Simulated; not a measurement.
# How long does HSE06 take for LiSi7O16?

The system is a supercell of composition LiSi7O16 with a charge of −3 per cell. A run at the HSE06 level (24 atoms, 1×1×1 shifted k mesh) finished in 5.2 s, on 8 threads of an Intel Xeon 6975P-C (Granite Rapids), building on an earlier run.

Cell: 24 atoms, edges of 8.726, 8.726 and 7.186 Å, angles of 65.7°, 65.7° and 48.6°, 15.27 Å³ per atom. Single points with forces, computed with an electronic-structure code. Settings: a 1×1×1 shifted k mesh; no spin polarisation. Hardware for each run: 8 threads of an Intel Xeon 6975P-C (Granite Rapids).

| Method | Basis | Gap (eV) | Largest force (eV/Å) | Wall time | Notes |
| --- | --- | --- | --- | --- | --- |
| LDA | PAW (an earlier set), 420 eV | 4.62 | 0.536 | 1.0 s |  |
| PBE | PAW (an earlier set), 550 eV | 4.83 | 0.012 | 1.5 s |  |
| r²SCAN | PAW (an earlier set), 500 eV | 5.36 | 0.564 | 1.7 s |  |
| HSE06 | PAW (an earlier set), 420 eV | 6.50 | 0.756 | 5.2 s | started from an earlier run; also populations and analysis of states |

No ratio to PBE is drawn for r²SCAN or HSE06, since the runs differ in settings. From LDA to HSE06 the gap goes from 4.62 to 6.50 eV.

The HSE06 run was launched with `dft run input.yaml --threads 8 --pin off --max-ram 18841MiB --backend cpu --events-out ev --progress --plain --runs-dir out`.

Times are wall-clock times, each measured once on a shared host, where other jobs can slow it. The program was a development build of December 2026, and later builds may differ in speed. Gaps lie between the cell's highest filled and lowest empty level on the k mesh. The 1×1×1 mesh is coarse, and a denser one would cost more. The results hold for the settings shown, and need not be converged.
